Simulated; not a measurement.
# What r²SCAN and CCSD(T) cost for CH2BrGe

CH2BrGe (SMILES [GeH]=[CH]Br) has 5 atoms, and is taken here as neutral and with spin multiplicity 2. A run at the CCSD(T)/def2-SVP level (88 basis functions) took 80 s, on 1 thread of an Intel Xeon at 2.5 GHz (Skylake/Cascade Lake). Every run below took under five minutes.

Neighbour distances: C–Br 1.86 Å, Ge–C 1.94 Å, Ge–H 1.60 Å, C–H 1.10 Å. Single points, run with an electronic-structure code. Settings: unrestricted. Each run used 1 thread of an Intel Xeon at 2.5 GHz (Skylake/Cascade Lake).

| Method | Basis | Energy (hartree) | Correlation energy (hartree) | Dipole (D) | Wall time | Notes |
| --- | --- | --- | --- | --- | --- | --- |
| PBE0 | def2-TZVPD (166 functions) | −4689.78174 | – | 0.72 | 33 s | also forces |
| MP2 | def2-TZVPP (155 functions) | −4687.39337 | −0.64203 | – | 32 s | 19 frozen orbitals |
| CCSD(T) | def2-SVP (88 functions) | −4686.71643 | −0.59084 | – | 80 s | 19 frozen orbitals |

No ratio to PBE0/def2-TZVPD is drawn for MP2/def2-TZVPP or CCSD(T)/def2-SVP, since the runs differ in settings. ⟨S²⟩ of the unrestricted determinant reaches 0.97, against 0.75 for a pure spin state.

Another geometry was used too. Neighbour distances: C–Br 1.87 Å, Ge–C 1.95 Å, Ge–H 1.62 Å, C–H 1.09 Å. Single point, computed with an electronic-structure code. Settings: def2-SVP (88 functions); unrestricted; no search from other starts. r²SCAN-D4 took 8.7 s on 1 thread of an Intel Xeon at 2.5 GHz (Skylake/Cascade Lake). Result: energy −4689.73598 hartree.

The CCSD(T)/def2-SVP run was launched with `dft run input.yaml --threads 1 --pin off --max-ram 2610MiB --events-out events.jsonl --progress --plain --runs-dir runs`.

Times are wall-clock times, each measured once on a host shared with other jobs, which makes it rough. The times of the program are those of a development build of December 2026. Unless noted, its times include a search for a lower state from other starts. The results hold for the settings shown, and need not be converged.
